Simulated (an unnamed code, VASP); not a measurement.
# The cost of calculations on In2SbAs

The system is a crystal of composition In2SbAs. A run at the HSE06 level (8 atoms, 4×2×2 k mesh) took 3.2 min in the unnamed code, on 4 threads of an Arm Neoverse V1.

Cell: 8 atoms, space group Pmn2_1, edges of 4.467, 7.745 and 7.341 Å, angles of 90°, 31.75 Å³ per atom. Single points with forces, stress and bands on a path, run with the unnamed code. Settings: no spin polarisation. Each run used 4 threads of an Arm Neoverse V1.

| Method | Basis | k mesh | Gap (eV) | Pressure (GPa) | Largest force (eV/Å) | Wall time |
| --- | --- | --- | --- | --- | --- | --- |
| PBE | PAW, 420 eV | 6×4×4 | 0.14 | 1.6 | 0.027 | 41 s |
| r²SCAN | PAW, 500 eV | 6×4×4 | none | 0.0 | 0.001 | 39 s |
| HSE06 | PAW, 420 eV | 4×2×2 | 0.09 | 0.1 | 0.112 | 3.2 min |

No ratio to PBE is drawn for r²SCAN or HSE06, since the runs differ in settings.

Starting cell: 8 atoms, space group Pmn2_1, edges of 4.525, 7.840 and 7.425 Å, angles of 90°, 32.93 Å³ per atom. Relaxation of cell and atoms, run with VASP 6.6.1. Settings: plane waves to 550 eV with PAW (As, In_d, Sb); a 6×4×4 k mesh; no spin polarisation; r²SCAN. Result: relaxed volume 31.74 Å³/atom, gap 0.14 eV.

The HSE06 run was launched with `dft run input.yaml --threads 4 --pin off --max-ram 6451MiB --backend cpu --events-out ev --progress --plain --runs-dir out`.

Each time is the wall time of a single run on a host shared with other jobs, which makes it rough. The unnamed code was a development build of December 2026, and later builds may differ in speed. Gaps are read on the k mesh, which can miss the band edges. The results hold for the settings shown, and need not be converged.
